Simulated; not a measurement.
# What r²SCAN and HSE06 cost for Al48N47Cl

The system is a supercell of composition Al48N47Cl with a charge of +1 per cell. A run at the HSE06 level (96 atoms, 1×1×1 shifted k mesh) finished in 2.5 min, on one NVIDIA H100 GPU and 4 threads of an AMD EPYC 7R13 (Zen 3). Every run below took under five minutes.

Cell: 96 atoms, edges of 9.341, 10.787 and 9.967 Å, angles of 90°, 10.46 Å³ per atom. Single points with forces, populations and analysis of states, run with an electronic-structure code. Settings: a 1×1×1 shifted k mesh; spin-polarised; symmetry off. Each run used one NVIDIA H100 GPU and 4 threads of an AMD EPYC 7R13 (Zen 3).
- r²SCAN (plane waves to 500 eV with PAW; also fields on a grid): 34 s; gap 1.52 eV, largest force 0.246 eV/Å, net moment 1.00 μB
- HSE06 (plane waves to 420 eV with PAW): 2.5 min; gap 1.95 eV, largest force 0.226 eV/Å, net moment 1.00 μB

No cost ratio is given, since the runs differ in settings.

The HSE06 run was launched with `dft run in.yaml --threads 4 --pin off --max-ram 61750MiB --runs-dir r --events-out ev --progress --plain --backend cuda --devices 0, --max-vram 37GiB`.

Times are wall-clock times, each measured once on a host shared with other jobs, which makes it rough. Other jobs may have used the GPU too. The times of the program are those of a development build of December 2026. With spin, its times can include a search for a lower state. Gaps lie between the cell's highest filled and lowest empty level on the k mesh. The results hold for the settings shown, and need not be converged.
